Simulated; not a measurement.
# C4H6CrN6: results and run times by method

C4H6CrN6 has 17 atoms, and is taken here as neutral and with spin multiplicity 3, which need not be its ground state. A run at the PBE0-D4/def2-TZVPD level (472 basis functions) needed 6.3 min, on 4 threads of an Intel Xeon Platinum 8259CL (Cascade Lake). Every run below took under ten minutes.

Neighbour distances: Cr–N 2.09 Å, Cr–C 2.06 Å, C–N 1.18 Å, N–H 1.03 Å. Single points, computed with an electronic-structure code. Settings: def2-TZVPD (472 functions); unrestricted; no search from other starts. Hardware for each run: 4 threads of an Intel Xeon Platinum 8259CL (Cascade Lake).
- PBE-D4 (started from an earlier run): 25 s; energy −1528.41368 hartree
- r²SCAN-D4 (started from an earlier run): 40 s; energy −1528.90028 hartree
- PBE0-D4: 6.3 min; energy −1528.37952 hartree

No ratio to PBE-D4 is drawn for r²SCAN-D4 or PBE0-D4, because of different settings or a start from an earlier run.

The PBE0-D4 run was launched with `dft run in.yaml --threads 4 --pin off --events-out ev --progress --plain --max-ram 9574MiB`.

Times are wall-clock times, each measured once on a shared host, where other jobs can slow it. The times of the program are those of a development build of December 2026. Results belong to these settings; their convergence is not shown here.
